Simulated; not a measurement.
The cost of calculations on C3H6AlFO

C3H6AlFO (SMILES [CH3][AlH-]1[O][CH+][CH-][F+]1) has 12 atoms, and is taken here as neutral and with spin multiplicity 1. A run at the CCSD(T)/def2-SVP level (118 basis functions) finished in 18 s, on 2 threads of an Arm Neoverse V1. Every run below took under a minute.

Neighbour distances include: Al–F 2.03 Å, Al–O 1.81 Å, Al–C 1.94 Å, C–F 1.43 Å. Single points, computed with an electronic-structure code. Each one ran with 2 threads of an Arm Neoverse V1.

Method   Basis                       Energy (hartree)  Correlation energy (hartree)  Wall time  Notes
MP2      def2-TZVPP (281 functions)  −534.52788        −1.05679                      9.6 s      10 frozen orbitals
CCSD(T)  def2-SVP (118 functions)    −533.94967        −0.91019                      18 s       10 frozen orbitals

No ratio is drawn from the two times, since the runs differ in settings.

The CCSD(T)/def2-SVP run was launched with:
    dft run input.yaml --threads 2 --pin off --max-ram 5220MiB --events-out events.jsonl --progress --plain --runs-dir runs

Times are wall-clock times, each measured once on a shared host, where other jobs can slow it. The times of the program are those of a development build of December 2026. Unless noted, its times include a search for a lower state from other starts. The results hold for the settings shown, and need not be converged.
